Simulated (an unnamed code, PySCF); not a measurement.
How long does RPA@PBE take for Re3?

Re3 has 3 atoms, and is taken here as neutral and with spin multiplicity 4, which need not be its ground state. A run at the RPA@PBE/def2-TZVP level (120 basis functions) took 7.0 s in the unnamed code, on 4 threads of an Arm Neoverse V2, building on an earlier run.

Neighbour distances: Re–Re 2.24 to 2.30 Å. Single points, run with the unnamed code. Settings: def2-TZVP (120 functions); unrestricted; no search from other starts; core potential; started from an earlier run. Hardware for each run: 4 threads of an Arm Neoverse V2.

Method        Energy (hartree)  Correlation energy (hartree)  Wall time  Notes
BLYP-D4       −234.71197        –                             7.5 s
PBE-D4        −234.87715        –                             7.5 s
r²SCAN-D4     −234.82790        –                             26 s
B3LYP-D4      −234.76537        –                             8.5 s
CAM-B3LYP-D4  −234.46544        –                             10 s
LC-ωPBE       −234.62247        –                             12 s
B2PLYP        −234.23114        –                             9.0 s      no frozen orbitals
RPA@PBE       −233.90645        −1.78431                      7.0 s      no frozen orbitals

No ratio to PBE-D4 is drawn for the higher levels, because of a start from an earlier run. ⟨S²⟩ of the unrestricted determinant reaches 6.08, against 3.75 for a pure spin state.

Another geometry was used too. Neighbour distances: Re–Re 2.20 to 2.63 Å. Single points with forces, run with PySCF 2.14.0. Settings: Re def2-SVP with ECP60 (96 functions); unrestricted; density fitting; started from an earlier run. Each run used 2 threads of an Arm Neoverse V2.

Method  Energy (hartree)  Dipole (D)
BLYP    −234.68942        0.52
TPSS    −234.71274        0.74
HF      −232.37115        2.65

No ratio to BLYP is drawn for TPSS, because of a start from an earlier run. ⟨S²⟩ of the unrestricted determinant reaches 8.48, against 3.75 for a pure spin state.

The RPA@PBE/def2-TZVP run was launched with:
    dft run in.yaml --threads 4 --pin off --events-out ev --progress --plain --max-ram 3916MiB

Each time is the wall time of a single run on a host shared with other jobs, which makes it rough. The unnamed code was a development build of December 2026, and later builds may differ in speed. Results belong to these settings; their convergence is not shown here.
